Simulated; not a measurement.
# The cost of calculations on BH3S2O

BH3S2O has 7 atoms, and is taken here as neutral and with spin multiplicity 1. A run at the CCSD(T)/def2-TZVPP level (188 basis functions) finished in 56 s, on 2 threads of an Arm Neoverse V2. Every run below took under a minute.

Neighbour distances include: S–O 1.66 Å, B–S 1.77 to 1.79 Å, S–H 1.35 Å, O–H 0.96 Å. Single points, computed with an electronic-structure code. Settings: def2-TZVPP (188 functions). Each one ran with 2 threads of an Arm Neoverse V2.

| Method | Energy (hartree) | Correlation energy (hartree) | HOMO–LUMO gap (eV) | Wall time | Notes |
| --- | --- | --- | --- | --- | --- |
| PBE-D4 | −897.90431 | – | – | 2.4 s |  |
| r²SCAN-D4 | −898.25211 | – | – | 5.5 s |  |
| B3LYP-D4 | −898.40777 | – | – | 3.5 s |  |
| PBE0-D4 | −897.96969 | – | 6.39 | 3.3 s |  |
| ωB97M-V | −898.27828 | – | – | 10 s |  |
| CCSD(T) | −897.21326 | −0.76668 | – | 56 s | 12 frozen orbitals |

At the same numerical settings on the same kind of machine, r²SCAN-D4 took about 2.3 times as long as PBE-D4, ωB97M-V about 4.2 times and CCSD(T) about 24 times.

The CCSD(T) run was launched with `dft run in.yaml --threads 2 --pin off --events-out ev --progress --plain --max-ram 4352MiB`.

Times are wall-clock times, each measured once on a shared host, where other jobs can slow it. The times of the program are those of a development build of December 2026. Unless noted, its times include a search for a lower state from other starts. Results belong to these settings; their convergence is not shown here.
